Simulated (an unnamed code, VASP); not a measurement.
RhSb: results and run times by method

The system is a crystal of composition RhSb. A run at the r²SCAN level (8 atoms, 7×8×5 k mesh) took 24 min in VASP, with 1 MPI rank on an AMD EPYC (Zen 5).

Starting cell: 4 atoms, space group Pmma, edges of 4.768, 3.155 and 4.868 Å, angles of 90°, 18.31 Å³ per atom. Relaxation of cell and atoms, run with the unnamed code. Settings: plane waves to 420 eV with PAW; a 4×6×4 k mesh; no spin polarisation; PBE. Result: relaxed volume 18.87 Å³/atom, no gap.

Another cell: 8 atoms, space group Pmma, edges of 5.061, 4.126 and 7.673 Å, angles of 90°, 20.03 Å³ per atom. Single point with forces and stress, run with VASP 6.6.1. Settings: plane waves to 550 eV with PAW (Rh_pv, Sb); a 7×8×5 k mesh; no spin polarisation. r²SCAN took 24 min with 1 MPI rank on an AMD EPYC (Zen 5). Result: no gap, pressure 13.7 GPa, largest force 2.113 eV/Å.

The forces show that the atoms are well away from equilibrium. The time of r²SCAN includes a first step with PBE, which took 6.2 min.

Each step of the r²SCAN run was launched with:
    mpirun -np 1 vasp_std > vasp.out

Each time is the wall time of a single run on a host shared with other jobs, which makes it rough. The results hold for the settings shown, and need not be converged.
